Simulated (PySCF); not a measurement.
# C5H7ClO2 at 2 levels of theory: results, times and hardware

C5H7ClO2 (SMILES O=C1CC(Cl)CCO1) has 15 atoms, and is taken here as neutral and with spin multiplicity 1. A run at the PBE0/def2-SVP level (151 basis functions) took 5.0 s in PySCF, on 1 thread of an AMD EPYC 9R45 (Zen 5). Every run below took under a minute.

Neighbour distances: C–Cl 1.80 Å, C–O 1.20 to 1.42 Å, C–C 1.52 to 1.53 Å, C–H 1.09 to 1.10 Å. NMR calculation, computed with PySCF 2.14.0 (with in-house routines). Settings: pcSseg-1 (178 functions); density fitting; continuum solvent, dichloromethane. ωB97X-D took 17 s on 1 thread of an AMD EPYC 9R45 (Zen 5). Result: mean C shielding 109.5 ppm, mean H shielding 28.34 ppm, HOMO–LUMO gap 11.88 eV.

The geometry is the same as above. Single point, run with PySCF 2.14.0 (with in-house routines). Settings: def2-SVP (151 functions); density fitting; continuum solvent, dichloromethane. PBE0 took 5.0 s on 1 thread of an AMD EPYC 9R45 (Zen 5). Result: energy −804.47992 hartree, HOMO–LUMO gap 8.11 eV, dipole 6.31 D.

Times are wall-clock times, each measured once on a shared host, where other jobs can slow it. The results hold for the settings shown, and need not be converged.
